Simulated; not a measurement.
How long does PBE0 take for C3H9O3Ti?

C3H9O3Ti has 16 atoms, and is taken here with a charge of −1 and with spin multiplicity 1. A run at the PBE0-D4/def2-TZVPD level (360 basis functions) needed 13 s, on 4 threads of an Arm Neoverse V1. Every run below took under a minute.

Neighbour distances: Ti–O 1.79 Å, C–O 1.39 Å, C–H 1.12 Å. Single points, computed with an electronic-structure code. Settings: def2-TZVPD (360 functions); no search from other starts. Hardware for each run: 4 threads of an Arm Neoverse V1.

Method   Energy (hartree)  HOMO–LUMO gap (eV)  Wall time  Notes
PBE-D4   −1194.53792       0.88                8.0 s      started from an earlier run
B97M-V   −1194.85927       0.98                30 s       started from an earlier run
PBE0-D4  −1194.54827       1.97                13 s

No ratio to PBE-D4 is drawn for B97M-V or PBE0-D4, because of different settings or a start from an earlier run. The highest filled level lies above zero in at least one run, where the extra charge is then held only by the finite basis.

The PBE0-D4 run was launched with:
    dft run in.yaml --threads 4 --pin off --events-out ev --progress --plain --max-ram 4787MiB

Each time is the wall time of a single run on a shared host, where other jobs can slow it. The program was a development build of December 2026, and later builds may differ in speed. Results belong to these settings; their convergence is not shown here.
